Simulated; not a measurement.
# The cost of calculations on Ag4Cu3

Ag4Cu3 has 7 atoms, and is taken here with a charge of +1 and with spin multiplicity 1. A run at the RPA@PBE/def2-TZVP level (295 basis functions) finished in 34 s, on 4 threads of an Arm Neoverse V2, building on an earlier run. Every run below took under five minutes.

Neighbour distances: Ag–Ag 2.73 Å, Ag–Cu 2.51 to 2.57 Å, Cu–Cu 2.33 Å. Single points, run with an electronic-structure code. Settings: no search from other starts. Each one ran with 4 threads of an Arm Neoverse V2.

| Method | Basis | Energy (hartree) | Correlation energy (hartree) | HOMO–LUMO gap (eV) | Wall time | Notes |
| --- | --- | --- | --- | --- | --- | --- |
| PBE-D4 | def2-TZVP (295 functions) | −5508.89301 | – | 2.08 | 11 s | core potential; started from an earlier run; also forces |
| r²SCAN-D4 | def2-TZVP (295 functions) | −5509.71066 | – | 2.26 | 21 s | core potential; started from an earlier run |
| HF | STO-3G (162 functions) | −25447.48674 | – | 5.59 | 87 s |  |
| LC-ωPBE | def2-TZVP (295 functions) | −5508.91880 | – | 7.03 | 13 s | core potential; started from an earlier run |
| PBE0-D4 | def2-TZVP (295 functions) | −5508.77696 | – | 3.55 | 20 s | core potential; started from an earlier run |
| PBE-QIDH | def2-TZVP (295 functions) | −5507.39611 | – | – | 37 s | 27 frozen orbitals; core potential; started from an earlier run |
| MP2 | def2-TZVP (295 functions) | −5504.47607 | −3.31479 | – | 26 s | 27 frozen orbitals; core potential; started from an earlier run |
| RPA@PBE | def2-TZVP (295 functions) | −5505.07373 | −4.15218 | – | 34 s | 27 frozen orbitals; core potential; started from an earlier run |

No ratio to PBE-D4/def2-TZVP is drawn for the higher levels, since the runs differ in settings.

The RPA@PBE/def2-TZVP run was launched with `dft run in.yaml --threads 4 --pin off --events-out ev --progress --plain --max-ram 4787MiB`.

Each time is the wall time of a single run on a host shared with other jobs, which makes it rough. The program was a development build of December 2026, and later builds may differ in speed. The results hold for the settings shown, and need not be converged.
